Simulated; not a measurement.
Timings for SiH3S2: PBE, CCSD(T) and more

SiH3S2 (SMILES [SiH2-]SS) has 6 atoms, and is taken here with a charge of −1 and with spin multiplicity 1. A run at the CCSD(T)/def2-TZVPPD level (201 basis functions) took 40 s, on 2 threads of an Intel Xeon Platinum 8488C (Sapphire Rapids). Every run below took under five minutes.

Neighbour distances: S–S 2.07 Å, Si–S 2.26 Å, S–H 1.35 Å, Si–H 1.54 Å. Single points, run with an electronic-structure code. Settings: def2-TZVPPD (201 functions). Each one ran with 2 threads of an Intel Xeon Platinum 8488C (Sapphire Rapids).

Method     Energy (hartree)  Correlation energy (hartree)  HOMO–LUMO gap (eV)  Wall time  Notes
PBE-D4     −1087.27550       –                             –                   2.3 s
r²SCAN-D4  −1087.67636       –                             –                   4.2 s
B3LYP-D4   −1087.82933       –                             –                   3.9 s
PBE0-D4    −1087.36281       –                             3.76                3.6 s
ωB97M-V    −1087.68705       –                             –                   10 s
CCSD(T)    −1086.36145       −0.57266                      –                   40 s       15 frozen orbitals

On like hardware and at like settings, r²SCAN-D4 took about 1.9 times as long as PBE-D4, ωB97M-V about 4.4 times and CCSD(T) about 18 times.

Neighbour distances at the start: S–S 2.13 Å, Si–S 2.17 Å, S–H 1.33 Å, Si–H 1.47 to 1.48 Å. Geometry optimisations, computed with an electronic-structure code.

Method   Basis                       Energy (hartree)  Wall time  Hardware
LDA      def2-SVP (69 functions)     −1083.43573       11 s       1 thread, Intel Xeon at 2.5 GHz (Skylake/Cascade Lake)
r²SCAN   def2-SVP (69 functions)     −1087.28487       12 s       1 thread, Intel Xeon 6975P-C (Granite Rapids)
PBE0-D4  def2-TZVPD (162 functions)  −1087.36194       64 s       2 threads, Intel Xeon Platinum 8488C (Sapphire Rapids)

No ratio to LDA/def2-SVP is drawn for r²SCAN/def2-SVP or PBE0-D4/def2-TZVPD, since the runs differ in hardware or settings.

The CCSD(T)/def2-TZVPPD run was launched with:
    dft run in.yaml --threads 2 --pin off --events-out ev --progress --plain --max-ram 4352MiB

Each time is the wall time of a single run on a host shared with other jobs, which makes it rough. The program was a development build of December 2026, and later builds may differ in speed. Unless noted, its times include a search for a lower state from other starts. The results hold for the settings shown, and need not be converged.
